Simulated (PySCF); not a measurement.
# C6H7NOS: results and run times by method

C6H7NOS (SMILES N#CC1CC(C=O)CS1) has 16 atoms, and is taken here as neutral and with spin multiplicity 1. An NMR calculation at the PBE0/pcSseg-1 level (195 basis functions) finished in 29 s in PySCF, on 1 thread of an Arm Neoverse V1.

Neighbour distances include: C–S 1.83 to 1.85 Å, C–O 1.20 Å, C–N 1.14 Å, C–C 1.44 to 1.54 Å. NMR calculation, run with PySCF 2.14.0 (with in-house routines). Settings: pcSseg-1 (195 functions); density fitting. PBE0 took 29 s on 1 thread of an Arm Neoverse V1. Result: mean C shielding 104.0 ppm, mean H shielding 27.72 ppm, HOMO–LUMO gap 5.83 eV.

Another geometry was used too. Neighbour distances include: C–S 1.82 to 1.83 Å, C–O 1.20 Å, C–N 1.15 Å, C–C 1.45 to 1.54 Å. Single point, run with PySCF 2.14.0 (with in-house routines). Settings: pcseg-1 (165 functions); density fitting; continuum solvent, acetone. BP86 took 10 s on 1 thread of an Arm Neoverse V1. Result: energy −760.96232 hartree, HOMO–LUMO gap 3.50 eV, dipole 3.12 D.

Times are wall-clock times, each measured once on a host shared with other jobs, which makes it rough. Results belong to these settings; their convergence is not shown here.
